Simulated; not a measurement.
# Timings for Ga16AlN15: PBE, HSE06 and more

The system is a supercell of composition Ga16AlN15. A run at the HSE06 level (32 atoms, 1×1×1 shifted k mesh) took 2.0 min, on 8 threads of an Arm Neoverse V1, building on an earlier run. Every run below took under five minutes.

Cell: 32 atoms, edges of 6.437, 6.437 and 10.487 Å, angles of 90°, 90° and 120°, 11.76 Å³ per atom. Single points with forces, computed with an electronic-structure code. Settings: a 1×1×1 shifted k mesh; spin-polarised; total moment held. Each one ran with 8 threads of an Arm Neoverse V1.

| Method | Basis | Gap (eV) | Largest force (eV/Å) | Net moment (μB) | Wall time | Notes |
| --- | --- | --- | --- | --- | --- | --- |
| PBE | PAW (an earlier set), 550 eV | 0.28 | 0.025 | 2.00 | 9.0 s |  |
| r²SCAN | PAW (an earlier set), 500 eV | 0.62 | 0.225 | 2.00 | 13 s |  |
| HSE06 | PAW (an earlier set), 420 eV | 1.28 | 0.300 | 2.00 | 2.0 min | started from an earlier run; also populations, field gradients and analysis of states |

No ratio to PBE is drawn for r²SCAN or HSE06, since the runs differ in settings. At one k point in this cell, the results of HSE06 may be off.

The HSE06 run was launched with `dft run input.yaml --threads 8 --pin off --max-ram 18841MiB --backend cpu --events-out ev --progress --plain --runs-dir out`.

Times are wall-clock times, each measured once on a host shared with other jobs, which makes it rough. The program was a development build of December 2026, and later builds may differ in speed. With spin, its times can include a search for a lower state. Gaps lie between the cell's highest filled and lowest empty level on the k mesh. The 1×1×1 mesh is coarse, and a denser one would cost more. The results hold for the settings shown, and need not be converged.
